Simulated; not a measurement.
# Timings for CH2AlF2: PBE, CCSD(T) and more

CH2AlF2 has 6 atoms, and is taken here with a charge of +1 and with spin multiplicity 1. A run at the CCSD(T)/def2-TZVPP level (163 basis functions) finished in 39 s, on 2 threads of an Arm Neoverse V1. Every run below took under a minute.

Neighbour distances: Al–F 1.61 to 1.90 Å, Al–C 1.94 Å, F–H 0.94 Å, C–H 1.10 Å. Single points, computed with an electronic-structure code. Settings: def2-TZVPP (163 functions). Each run used 2 threads of an Arm Neoverse V1.

| Method | Energy (hartree) | Correlation energy (hartree) | HOMO–LUMO gap (eV) | Wall time | Notes |
| --- | --- | --- | --- | --- | --- |
| PBE-D4 | −480.79243 | – | – | 1.6 s |  |
| r²SCAN-D4 | −481.03731 | – | – | 3.2 s |  |
| B3LYP-D4 | −481.20446 | – | – | 2.1 s |  |
| PBE0-D4 | −480.81689 | – | 2.78 | 2.1 s |  |
| ωB97M-V | −481.09835 | – | – | 8.5 s |  |
| CCSD(T) | −480.36562 | −0.74224 | – | 39 s | 8 frozen orbitals |

With matching settings and hardware, r²SCAN-D4 took about 1.9 times as long as PBE-D4, ωB97M-V about 5.2 times and CCSD(T) about 23 times.

The CCSD(T) run was launched with `dft run in.yaml --threads 2 --pin off --events-out ev --progress --plain --max-ram 4352MiB`.

Each time is the wall time of a single run on a shared host, where other jobs can slow it. The program was a development build of December 2026, and later builds may differ in speed. Unless noted, its times include a search for a lower state from other starts. Results belong to these settings; their convergence is not shown here.
